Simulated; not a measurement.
The cost of calculations on Na2Pb4

Na2Pb4 has 6 atoms, and is taken here as neutral and with spin multiplicity 1. A run at the CCSD(T)/def2-SVP level (134 basis functions) needed 65 s, on 4 threads of an Arm Neoverse V2, building on an earlier run. Every run below took under five minutes.

Neighbour distances: Pb–Pb 2.99 to 3.20 Å, Na–Pb 3.16 to 3.35 Å, Na–Na 3.49 Å. Single points, computed with an electronic-structure code. Settings: no search from other starts; core potential; started from an earlier run. Hardware for each run: 4 threads of an Arm Neoverse V2.

Method     Basis                      Energy (hartree)  Correlation energy (hartree)  HOMO–LUMO gap (eV)  Dipole (D)  Wall time  Notes
PBE-D4     def2-TZVP (264 functions)  −1096.18246       –                             0.88                7.08        4.8 s      also forces
B97M-V     def2-TZVP (264 functions)  −1096.16000       –                             0.92                –           18 s
r²SCAN-D4  def2-TZVP (264 functions)  −1096.56260       –                             1.00                –           11 s
HSE06-D4   def2-TZVP (264 functions)  −1096.06064       –                             1.25                –           8.0 s
PBE0-D4    def2-TZVP (264 functions)  −1096.07014       –                             1.92                –           9.0 s
ωB97M-V    def2-TZVP (264 functions)  −1095.91033       –                             4.30                –           30 s
MP2        def2-TZVP (264 functions)  −1093.18713       −2.01852                      –                   –           17 s       18 frozen orbitals
CCSD(T)    def2-SVP (134 functions)   −1091.52652       −0.49006                      –                   –           65 s       18 frozen orbitals

No ratio to PBE-D4/def2-TZVP is drawn for the higher levels, since the runs differ in settings.

The CCSD(T)/def2-SVP run was launched with:
    dft run in.yaml --threads 4 --pin off --events-out ev --progress --plain --max-ram 4787MiB

Each time is the wall time of a single run on a shared host, where other jobs can slow it. The program was a development build of December 2026, and later builds may differ in speed. Results belong to these settings; their convergence is not shown here.
